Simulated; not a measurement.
# What LDA and CCSD(T) cost for Si2PH4TeCl

Si2PH4TeCl (SMILES [SiH3][Si]1(Cl)P[Te]1) has 9 atoms, and is taken here as neutral and with spin multiplicity 1. A run at the CCSD(T)/def2-TZVPP level (274 basis functions) took 5.9 min, on 4 threads of an Arm Neoverse V2. Every run below took under ten minutes.

Neighbour distances include: P–Te 2.54 Å, Si–Te 2.45 Å, Si–Cl 2.05 Å, Si–P 2.23 Å. Single points, run with an electronic-structure code. Settings: core potential. Each run used 4 threads of an Arm Neoverse V2.

| Method | Basis | Energy (hartree) | Correlation energy (hartree) | HOMO–LUMO gap (eV) | Dipole (D) | Wall time | Notes |
| --- | --- | --- | --- | --- | --- | --- | --- |
| LDA | def2-TZVPP (274 functions) | −1645.63614 | – | 2.88 | – | 1.9 s |  |
| revPBE-D4 | def2-TZVPP (274 functions) | −1650.91039 | – | 2.97 | – | 3.3 s |  |
| B97M-V | def2-TZVPP (274 functions) | −1650.73997 | – | 3.37 | – | 15 s |  |
| r²SCAN-D4 | def2-TZVPP (274 functions) | −1651.10280 | – | 3.29 | 1.71 | 8.0 s | also forces |
| HSE06-D4 | def2-TZVPP (274 functions) | −1650.57326 | – | 3.94 | – | 6.5 s |  |
| PBE0-D4 | def2-TZVPP (274 functions) | −1650.60304 | – | 4.69 | – | 6.0 s |  |
| ωB97X-V | def2-TZVPP (274 functions) | −1650.86684 | – | 8.77 | – | 14 s |  |
| B2PLYP | def2-TZVPP (274 functions) | −1650.42337 | – | – | – | 10 s | 24 frozen orbitals |
| MP2 | def2-QZVPP (482 functions) | −1648.85538 | −1.25552 | – | – | 30 s | 24 frozen orbitals |
| RPA@PBE | def2-TZVPP (274 functions) | −1649.09168 | −1.60703 | – | – | 8.5 s | 24 frozen orbitals |
| CCSD(T) | def2-TZVPP (274 functions) | −1648.67330 | −1.11494 | – | – | 5.9 min | 24 frozen orbitals |

With matching settings and hardware, B2PLYP/def2-TZVPP took about 5.3 times as long as LDA/def2-TZVPP, RPA@PBE/def2-TZVPP about 4.5 times and CCSD(T)/def2-TZVPP about 190 times. No ratio to LDA/def2-TZVPP is drawn for r²SCAN-D4/def2-TZVPP or MP2/def2-QZVPP, since the runs differ in settings.

The CCSD(T)/def2-TZVPP run was launched with `dft run in.yaml --threads 4 --pin off --events-out ev --progress --plain --max-ram 10444MiB`.

Times are wall-clock times, each measured once on a host shared with other jobs, which makes it rough. The times of the program are those of a development build of December 2026. Unless noted, its times include a search for a lower state from other starts. Results belong to these settings; their convergence is not shown here.
